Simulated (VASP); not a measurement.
# What PBE and r²SCAN cost for TaPtN2

The system is a crystal of composition TaPtN2. A run at the r²SCAN level (4 atoms, 10×10×10 k mesh) needed 8.4 min in VASP, with 1 MPI rank on an Intel Xeon Platinum 8375C (Ice Lake). Every run below took under ten minutes.

Cell: 4 atoms, space group R-3m, edges of 3.171, 3.171 and 6.157 Å, angles of 104.9°, 90° and 120°, 12.80 Å³ per atom. Single point with forces and stress, computed with VASP 6.6.1. Settings: plane waves to 660 eV with PAW (N, Pt, Ta_pv); a 10×10×10 k mesh; no spin polarisation. r²SCAN took 8.4 min with 1 MPI rank on an Intel Xeon Platinum 8375C (Ice Lake). Result: no gap, pressure 13.7 GPa, largest force 4.864 eV/Å.

The forces show that the atoms are well away from equilibrium. The time of r²SCAN includes a first step with PBE, which took 2.6 min.

Another cell: 4 atoms, space group R-3m, edges of 3.158, 3.158 and 6.130 Å, angles of 104.9°, 90° and 120°, 12.64 Å³ per atom. Single point with forces, stress and populations, computed with VASP 6.6.1. Settings: plane waves to 520 eV with PAW (N, Pt, Ta_pv); a 7×7×7 k mesh; noncollinear spin; symmetry off. PBE+SOC took 4.0 min with 4 MPI ranks on an Intel Xeon Platinum 8488C (Sapphire Rapids). Result: pressure 21.0 GPa, largest force 5.025 eV/Å.

The forces show that the atoms are well away from equilibrium.

Each step of the r²SCAN run was launched with `mpirun -np 1 vasp_std > vasp.out`.

Times are wall-clock times, each measured once on a host shared with other jobs, which makes it rough. The results hold for the settings shown, and need not be converged.
